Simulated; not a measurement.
SiH3Se3F at 2 levels of theory: results, times and hardware

SiH3Se3F (SMILES F[Si]([SeH])([SeH])[SeH]) has 8 atoms, and is taken here as neutral and with spin multiplicity 3, which need not be its ground state. A run at the PBE0/def2-SVPD level (194 basis functions) needed 2.5 min, on 2 threads of an Arm Neoverse V2.

Neighbour distances: Si–Se 2.26 Å, Si–F 1.63 Å, Se–H 1.47 Å. Single point, computed with an electronic-structure code. Settings: def2-SVPD (194 functions); unrestricted. PBE0 took 2.5 min on 2 threads of an Arm Neoverse V2. Result: energy −7593.66702 hartree.

Another geometry was used too. Neighbour distances: Si–Se 2.29 to 2.31 Å, Si–F 1.61 Å, Se–H 1.44 Å. Single point, computed with an electronic-structure code. Settings: def2-SVP (143 functions); unrestricted; no search from other starts. r²SCAN-D4 took 7.5 s on 2 threads of an Arm Neoverse V2. Result: energy −7594.66878 hartree.

The PBE0/def2-SVPD run was launched with:
    dft run input.yaml --threads 2 --pin off --max-ram 6090MiB --events-out events.jsonl --progress --plain --runs-dir runs

Each time is the wall time of a single run on a shared host, where other jobs can slow it. The times of the program are those of a development build of December 2026. Unless noted, its times include a search for a lower state from other starts. The results hold for the settings shown, and need not be converged.
